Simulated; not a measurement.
# How long does CCSDT(Q) take for SiPNH?

SiPNH has 4 atoms, and is taken here with a charge of +1 and with spin multiplicity 3, which need not be its ground state. A run at the CCSDT(Q)/cc-pVDZ level (55 basis functions) needed 8.3 min, on 1 thread of an Intel Xeon at 2.5 GHz. Every run below took under ten minutes.

Neighbour distances: Si–P 2.15 Å, Si–N 1.68 Å, Si–H 1.49 Å. Single points, run with an electronic-structure code.

| Method | Basis | Energy (hartree) | Correlation energy (hartree) | Wall time | Hardware | Notes |
| --- | --- | --- | --- | --- | --- | --- |
| LDA | cc-pVDZ (55 functions) | −682.80554 | – | 12 s | 1 thread, Intel Xeon at 2.5 GHz | unrestricted |
| PBE | cc-pVDZ (55 functions) | −685.32814 | – | 27 s | 1 thread, Intel Xeon at 2.5 GHz | unrestricted |
| r²SCAN | cc-pVDZ (55 functions) | −685.61454 | – | 88 s | 1 thread, Intel Xeon at 2.5 GHz | unrestricted; also forces |
| HF | cc-pVDZ (55 functions) | −684.30159 | – | 51 s | 1 thread, Intel Xeon at 2.5 GHz | unrestricted |
| B3LYP | cc-pVDZ (55 functions) | −685.73128 | – | 50 s | 1 thread, Intel Xeon at 2.5 GHz | unrestricted |
| HSE06 | cc-pVDZ (55 functions) | −685.36518 | – | 65 s | 1 thread, Intel Xeon at 2.5 GHz | unrestricted |
| ωB97M-V | cc-pVDZ (55 functions) | −685.63533 | – | 2.1 min | 1 thread, Intel Xeon at 2.5 GHz | unrestricted; also forces |
| B2PLYP | cc-pVDZ (55 functions) | −685.38646 | – | 43 s | 1 thread, Intel Xeon at 2.5 GHz | 11 frozen orbitals; unrestricted |
| RPA@PBE | cc-pVDZ (55 functions) | −684.76167 | −0.53833 | 33 s | 1 thread, Intel Xeon at 2.5 GHz | 11 frozen orbitals; unrestricted |
| RPA@PBE | cc-pVTZ (112 functions) | −684.93210 | −0.66631 | 37 s | 1 × NVIDIA H100 + 2 threads, AMD EPYC 7R13 (Zen 3) | 11 frozen orbitals; unrestricted |
| BCCD(T) | cc-pVDZ (55 functions) | −684.58599 | −0.34571 | 39 s | 1 thread, Intel Xeon at 2.5 GHz | 11 frozen orbitals; restricted open-shell; no search from other starts; also forces |
| CCSDT(Q) | cc-pVDZ (55 functions) | −684.61845 | −0.31686 | 8.3 min | 1 thread, Intel Xeon at 2.5 GHz | 11 frozen orbitals; unrestricted |

No ratio to PBE/cc-pVDZ is drawn for the higher levels, because of different hardware or settings or searches for a lower state. ⟨S²⟩ of the unrestricted determinant reaches 2.99, against 2.00 for a pure spin state. The T1 diagnostic reaches 0.072, so coupled cluster is less dependable here than usual. A busy host probably lengthened the run of HF/cc-pVDZ.

The CCSDT(Q)/cc-pVDZ run was launched with `dft run in.yaml --threads 1 --pin off --events-out ev --progress --plain --max-ram 2393MiB`.

Times are wall-clock times, each measured once on a shared host, where other jobs can slow it. Other jobs may have used the GPU too. The program was a development build of December 2026, and later builds may differ in speed. Unless noted, its times include a search for a lower state from other starts. Results belong to these settings; their convergence is not shown here.
